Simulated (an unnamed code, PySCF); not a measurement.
What r²SCAN cost for C4H11GeP

C4H11GeP (SMILES [PH2][GeH2][CH]1CCC1) has 17 atoms, and is taken here as neutral and with spin multiplicity 1.

Neighbour distances include: Ge–P 2.30 Å, Ge–C 2.00 Å, C–C 1.53 to 1.54 Å, Ge–H 1.52 Å. Single points, run with the unnamed code. Each run used 4 threads of an Intel Xeon 6975P-C (Granite Rapids).

Method     Basis                     Energy (hartree)  Wall time  Notes
r²SCAN-D4  def2-SVP (161 functions)  −2576.75590       1.2 s      no search from other starts
HF         STO-3G (58 functions)     −2544.72308       0.20 s

No ratio is drawn from the two times, since the runs differ in settings.

Neighbour distances include: Ge–P 2.30 Å, Ge–C 2.00 Å, C–C 1.53 to 1.54 Å, Ge–H 1.52 Å. NMR calculation, computed with PySCF 2.14.0 (with in-house routines). Settings: pcSseg-1 (188 functions); density fitting; PBE0. Result: mean C shielding 163.2 ppm, mean H shielding 29.36 ppm, HOMO–LUMO gap 7.76 eV.

The r²SCAN-D4/def2-SVP run was launched with:
    dft run input.yaml --threads 4 --pin off --max-ram 7830MiB --events-out events.jsonl --progress --plain --runs-dir runs

Each time is the wall time of a single run on a shared host, where other jobs can slow it. The times of the unnamed code are those of a development build of December 2026. Unless noted, its times include a search for a lower state from other starts. Results belong to these settings; their convergence is not shown here.
